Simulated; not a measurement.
# What HF and r²SCAN cost for Si2H3F2

Si2H3F2 has 7 atoms, and is taken here with a charge of +1 and with spin multiplicity 1. A run at the r²SCAN-D4/def2-SVP level (79 basis functions) needed 3.6 s, on 1 thread of an AMD EPYC (Zen 3). Every run below took under ten seconds.

Neighbour distances: Si–Si 2.33 Å, Si–F 1.59 to 1.60 Å, Si–H 1.47 Å. No bond of normal length joins Si2HF2, H and H, which come within 0.79 Å. Single points, run with an electronic-structure code. Hardware for each run: 1 thread of an AMD EPYC (Zen 3).

| Method | Basis | Energy (hartree) | HOMO–LUMO gap (eV) | Wall time | Notes |
| --- | --- | --- | --- | --- | --- |
| r²SCAN-D4 | def2-SVP (79 functions) | −779.66664 | 1.69 | 3.6 s | no search from other starts |
| HF | STO-3G (31 functions) | −768.76973 | – | 0.45 s |  |

No ratio is drawn from the two times, since the runs differ in settings.

The r²SCAN-D4/def2-SVP run was launched with `dft run input.yaml --threads 1 --pin off --max-ram 2610MiB --events-out events.jsonl --progress --plain --runs-dir runs`.

Times are wall-clock times, each measured once on a shared host, where other jobs can slow it. The program was a development build of December 2026, and later builds may differ in speed. Unless noted, its times include a search for a lower state from other starts. The results hold for the settings shown, and need not be converged.
